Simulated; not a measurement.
# Zn33S31 at 2 levels of theory: results, times and hardware

The system is a supercell of composition Zn33S31 with a charge of +1 per cell. A run at the HSE06 level (64 atoms, 1×1×1 shifted k mesh) needed 66 s, on one NVIDIA GB300 GPU and 8 threads of an Arm Neoverse V2. Every run below took under five minutes.

Cell: 64 atoms, edges of 10.713 Å, angles of 90°, 19.21 Å³ per atom. Single point with forces, populations and analysis of states, computed with an electronic-structure code. Settings: plane waves to 420 eV with PAW; a 1×1×1 shifted k mesh; spin-polarised; symmetry off. HSE06 took 66 s on one NVIDIA GB300 GPU and 8 threads of an Arm Neoverse V2. Result: largest force 0.150 eV/Å.

At one k point in this cell, the results of HSE06 may be off.

Starting cell: 64 atoms, edges of 10.713 Å, angles of 90°, 19.21 Å³ per atom. Its atoms' positions may differ from those above. Relaxation of the atoms, run with an electronic-structure code. Further output: populations. Settings: plane waves to 420 eV with PAW; a 1×1×1 shifted k mesh; spin-polarised; symmetry off. PBEsol took 7.7 s on one NVIDIA GB300 GPU and 8 threads of an Arm Neoverse V2. Result: gap 0.45 eV, net moment 1.00 μB.

The HSE06 run was launched with `dft run in.yaml --threads 8 --pin off --max-ram 118750MiB --runs-dir r --events-out ev --progress --plain --backend cuda --devices 0,`.

Each time is the wall time of a single run on a host shared with other jobs, which makes it rough. Other jobs may have used the GPU too. The program was a development build of December 2026, and later builds may differ in speed. With spin, its times can include a search for a lower state. Gaps lie between the cell's highest filled and lowest empty level on the k mesh. The results hold for the settings shown, and need not be converged.
